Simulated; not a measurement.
# What PBE and r²SCAN cost for ZrNb2N4

The system is a crystal of composition ZrNb2N4. A run at the r²SCAN level (14 atoms, 10×10×4 k mesh) finished in 3.8 min, on 1 thread of an Intel Xeon at 2.5 GHz (Skylake/Cascade Lake). Every run below took under ten minutes.

Cell: 14 atoms, space group Cmcm, edges of 5.269, 5.269 and 10.328 Å, angles of 90°, 90° and 146.4°, 11.32 Å³ per atom. Single points with forces and stress, computed with an electronic-structure code. Settings: a 10×10×4 k mesh; no spin polarisation. Each run used 1 thread of an Intel Xeon at 2.5 GHz (Skylake/Cascade Lake).
- PBE (plane waves to 420 eV with PAW; also bands on a path, DOS, populations and fields on a grid): 6.6 min; no gap, pressure 0.0 GPa, largest force 0.006 eV/Å
- r²SCAN (plane waves to 500 eV with PAW): 3.8 min; no gap, pressure −2.4 GPa, largest force 0.146 eV/Å

No ratio is drawn from the two times, since the runs differ in settings.

The r²SCAN run was launched with `dft run input.yaml --threads 1 --pin off --max-ram 2560MiB --backend cpu --events-out ev --progress --plain --runs-dir out`.

Times are wall-clock times, each measured once on a host shared with other jobs, which makes it rough. The times of the program are those of a development build of December 2026. Results belong to these settings; their convergence is not shown here.
